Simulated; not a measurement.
Co4B6O13 at 2 levels of theory: results, times and hardware

The system is a periodic cell of composition Co4B6O13. A run at the r²SCAN+U level (23 atoms, 5×5×5 k mesh) finished in 14 s, on 6 threads of an Intel Xeon Platinum 8259CL (Cascade Lake).

Cell: 23 atoms, space group I-43m, edges of 6.480 Å, angles of 109.5°, 9.11 Å³ per atom. Single points with forces and stress, run with an electronic-structure code.

Method    Basis                         k mesh  Gap (eV)  Pressure (GPa)  Largest force (eV/Å)  Wall time  Hardware                                                Notes
PBE       PAW, 420 eV                   4×4×4   0.93      3.0             0.471                 6.4 min    1 thread, Intel Xeon at 2.5 GHz (Skylake/Cascade Lake)  spin-polarised; also populations
r²SCAN+U  PAW (an earlier set), 500 eV  5×5×5   0.11      −5.2            0.450                 14 s       6 threads, Intel Xeon Platinum 8259CL (Cascade Lake)    U = 3 eV on Co; no spin polarisation; also fields on a grid

No ratio is drawn from the two times, since the runs differ in hardware and settings.

The r²SCAN+U run was launched with:
    dft run input.yaml --threads 6 --pin off --max-ram 14336MiB --backend cpu --events-out ev --progress --plain --runs-dir out

Times are wall-clock times, each measured once on a shared host, where other jobs can slow it. The program was a development build of December 2026, and later builds may differ in speed. With spin, its times can include a search for a lower state. Gaps are read on the k mesh, which can miss the band edges. The results hold for the settings shown, and need not be converged.
